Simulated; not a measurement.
# What PBEsol and r²SCAN cost for Li3Bi

The system is a crystal of composition Li3Bi. A relaxation of cell and atoms at the r²SCAN+rVV10 level (4 atoms, 6×6×6 k mesh) needed 73 s, on 2 threads of an Intel Xeon Platinum 8259CL (Cascade Lake).

Starting cell: 4 atoms, space group P4/mmm, edges of 4.355, 4.173 and 4.173 Å, angles of 90°, 18.96 Å³ per atom. Relaxation of cell and atoms, run with an electronic-structure code. Settings: plane waves to 500 eV with PAW; a 6×6×6 k mesh; no spin polarisation. r²SCAN+rVV10 took 73 s on 2 threads of an Intel Xeon Platinum 8259CL (Cascade Lake). Result: relaxed volume 19.39 Å³/atom, no gap.

Starting cell: 8 atoms, space group P1, edges of 4.409, 4.186 and 8.298 Å, angles of 90.5°, 90.4° and 89.3°, 19.14 Å³ per atom. Relaxation of cell and atoms, run with an electronic-structure code. Settings: plane waves to 420 eV with PAW; a 4×4×2 k mesh; no spin polarisation. PBEsol took 35 s on 2 threads of an Intel Xeon Platinum 8259CL (Cascade Lake). Result: relaxed volume 18.96 Å³/atom, no gap.

The r²SCAN+rVV10 run was launched with `dft run input.yaml --threads 2 --pin off --max-ram 2211MiB --backend cpu --events-out ev --progress --plain --runs-dir out`.

Each time is the wall time of a single run on a shared host, where other jobs can slow it. The program was a development build of December 2026, and later builds may differ in speed. Results belong to these settings; their convergence is not shown here.
